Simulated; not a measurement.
MgPH at 10 levels of theory: results, times and hardware

MgPH has 3 atoms, and is taken here as neutral and with spin multiplicity 5, which need not be its ground state. A run at the CCSD(T)/def2-TZVPP level (88 basis functions) needed 22 s, on 1 thread of an AMD EPYC 7R13 (Zen 3). Every run below took under a minute.

Neighbour distances: Mg–P 2.46 Å, Mg–H 1.70 Å. Single points, computed with an electronic-structure code. Settings: unrestricted.

Method   Basis                       Energy (hartree)  Correlation energy (hartree)  Wall time  Hardware                         Notes
BLYP     def2-QZVPP (163 functions)  −541.86208        –                             21 s       1 thread, Arm Neoverse V1
PBE      def2-QZVPP (163 functions)  −541.57015        –                             21 s       1 thread, Arm Neoverse V1
B97M-V   def2-QZVPP (163 functions)  −541.71940        –                             56 s       1 thread, Arm Neoverse V1
r²SCAN   def2-QZVPP (163 functions)  −541.79540        –                             42 s       1 thread, Arm Neoverse V1
HF       def2-QZVPP (163 functions)  −540.79464        –                             26 s       1 thread, Arm Neoverse V1
B3LYP    def2-QZVPP (163 functions)  −541.89095        –                             13 s       1 thread, Arm Neoverse V1
PBE0     def2-QZVPP (163 functions)  −541.61183        –                             6.5 s      1 thread, Arm Neoverse V1
ωB97M-V  def2-QZVPP (163 functions)  −541.80126        –                             20 s       1 thread, Arm Neoverse V1
B2PLYP   def2-QZVPP (163 functions)  −541.60693        –                             16 s       1 thread, Arm Neoverse V1        10 frozen orbitals
CCSD(T)  def2-TZVPP (88 functions)   −540.93669        −0.16144                      22 s       1 thread, AMD EPYC 7R13 (Zen 3)  10 frozen orbitals

No ratio to PBE/def2-QZVPP is drawn for the higher levels, because of different hardware or settings or searches for a lower state.

The CCSD(T)/def2-TZVPP run was launched with:
    dft run in.yaml --threads 1 --pin off --events-out ev --progress --plain --max-ram 4096MiB --backend cpu

Times are wall-clock times, each measured once on a shared host, where other jobs can slow it. The times of the program are those of a development build of December 2026. Unless noted, its times include a search for a lower state from other starts. Results belong to these settings; their convergence is not shown here.
